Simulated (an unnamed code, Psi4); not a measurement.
# How long does CCSD(T) take for SiH3O2?

SiH3O2 has 6 atoms, and is taken here as neutral and with spin multiplicity 2. A run at the CCSD(T)/def2-TZVP level (117 basis functions) finished in 38 s in the unnamed code, on 1 thread of an Intel Xeon 6975P-C (Granite Rapids). Every run below took under a minute.

Neighbour distances: Si–O 1.65 to 1.68 Å, Si–H 1.48 to 1.49 Å, O–H 0.96 Å. Single points, computed with the unnamed code. Settings: def2-TZVP (117 functions); unrestricted. Each one ran with 1 thread of an Intel Xeon 6975P-C (Granite Rapids).

| Method | Energy (hartree) | Correlation energy (hartree) | Wall time | Notes |
| --- | --- | --- | --- | --- |
| PBE | −441.51147 | – | 3.9 s |  |
| SVWN5 | −439.57203 | – | 1.8 s |  |
| r²SCAN | −441.72691 | – | 8.4 s |  |
| HF | −440.52499 | – | 5.1 s |  |
| B3LYP | −441.85017 | – | 5.4 s |  |
| PBE0-D4 | −441.54141 | – | 5.4 s |  |
| ωB97M-V | −441.75594 | – | 19 s |  |
| B2PLYP | −441.60543 | – | 9.3 s | 7 frozen orbitals |
| MP2 | −441.06398 | −0.53899 | 5.4 s | 7 frozen orbitals |
| RPA@PBE | −441.37587 | −0.91461 | 6.0 s | 7 frozen orbitals |
| CCSD(T) | −441.11296 | −0.58797 | 38 s | 7 frozen orbitals |

No ratio to PBE is drawn for the higher levels, because of different settings or searches for a lower state. MP2 gives 92 % of the correlation energy of CCSD(T).

Another geometry was used too. Neighbour distances: Si–O 1.63 to 1.65 Å, Si–H 1.48 to 1.49 Å, O–H 0.96 Å. Single points, run with Psi4 1.11. Settings: unrestricted.

| Method | Basis | Energy (hartree) | Correlation energy (hartree) | Dipole (D) | Notes |
| --- | --- | --- | --- | --- | --- |
| PBE | aug-cc-pCVDZ (117 functions) | −441.44779 | – | 1.92 | density fitting; also forces |
| HSE03 | cc-pVTZ (136 functions) | −441.92351 | – | 1.60 | density fitting |
| MP2 | aug-cc-pCVDZ (117 functions) | −440.91758 | −0.46214 | – | 7 frozen orbitals; fitted SCF |

No ratio to PBE/aug-cc-pCVDZ is drawn for HSE03/cc-pVTZ or MP2/aug-cc-pCVDZ, since the runs differ in hardware and settings.

The CCSD(T)/def2-TZVP run was launched with `dft run in.yaml --threads 1 --pin off --max-ram 3480MiB --events-out events.jsonl --progress --plain --runs-dir runs`.

Each time is the wall time of a single run on a host shared with other jobs, which makes it rough. The times of the unnamed code are those of a development build of December 2026. Unless noted, its times include a search for a lower state from other starts. Results belong to these settings; their convergence is not shown here.
